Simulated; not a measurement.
# B8Sb8: results and run times by method

B8Sb8 has 16 atoms, and is taken here as neutral and with spin multiplicity 1. A run at the RPA@PBE/def2-SVP level (320 basis functions) finished in 19 s, on one NVIDIA H100 GPU and 2 threads of an AMD EPYC 7R13 (Zen 3), building on an earlier run. Every run below took under a minute.

Neighbour distances: Sb–Sb 2.91 to 3.38 Å, B–Sb 2.08 to 2.58 Å, B–B 1.57 to 1.98 Å. Single points, computed with an electronic-structure code. Settings: no search from other starts; core potential; started from an earlier run. Each one ran with one NVIDIA H100 GPU and 2 threads of an AMD EPYC 7R13 (Zen 3).

| Method | Basis | Energy (hartree) | Correlation energy (hartree) | HOMO–LUMO gap (eV) | Wall time | Notes |
| --- | --- | --- | --- | --- | --- | --- |
| PBE-D4 | def2-SVP (320 functions) | −2120.50287 | – | 1.03 | 15 s |  |
| r²SCAN-D4 | def2-TZVP (648 functions) | −2121.65714 | – | 1.13 | 13 s | density fitting |
| PBE0-D4 | def2-SVP (320 functions) | −2120.58932 | – | 2.04 | 16 s |  |
| PBE-QIDH | def2-TZVP (648 functions) | −2119.18200 | – | – | 20 s | 40 frozen orbitals; density fitting |
| MP2 | def2-SVP (320 functions) | −2112.97316 | −1.72801 | – | 15 s | 40 frozen orbitals |
| RPA@PBE | def2-SVP (320 functions) | −2113.65386 | −2.57025 | – | 19 s | 40 frozen orbitals |

No ratio to PBE-D4/def2-SVP is drawn for the higher levels, because of different settings or a start from an earlier run. A busy host probably lengthened these runs.

The RPA@PBE/def2-SVP run was launched with `dft run in.yaml --threads 2 --pin off --events-out ev --progress --plain --max-ram 32768MiB --backend cuda --devices 0, --max-vram 18GiB`.

Times are wall-clock times, each measured once on a host shared with other jobs, which makes it rough. Other jobs may have used the GPU too. The program was a development build of December 2026, and later builds may differ in speed. The results hold for the settings shown, and need not be converged.
